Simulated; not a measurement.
# C4H6Se at 2 levels of theory: results, times and hardware

C4H6Se (SMILES [SeH]C1C2CC12) has 11 atoms, and is taken here as neutral and with spin multiplicity 1. A run at the r²SCAN-D4/def2-SVP level (118 basis functions) took 1.8 s, on 2 threads of an Intel Xeon at 2.7 GHz.

Neighbour distances: C–Se 1.98 Å, C–C 1.48 to 1.50 Å, Se–H 1.45 Å, C–H 1.07 to 1.09 Å. Single points, run with an electronic-structure code. Each run used 2 threads of an Intel Xeon at 2.7 GHz.
- r²SCAN-D4 (def2-SVP, 118 functions; no search from other starts): 1.8 s; energy −2556.99497 hartree
- HF (STO-3G, 44 functions): 0.35 s; energy −2526.55394 hartree

No ratio is drawn from the two times, since the runs differ in settings.

The r²SCAN-D4/def2-SVP run was launched with `dft run input.yaml --threads 2 --pin off --max-ram 4350MiB --events-out events.jsonl --progress --plain --runs-dir runs`.

Each time is the wall time of a single run on a shared host, where other jobs can slow it. The program was a development build of December 2026, and later builds may differ in speed. Unless noted, its times include a search for a lower state from other starts. The results hold for the settings shown, and need not be converged.
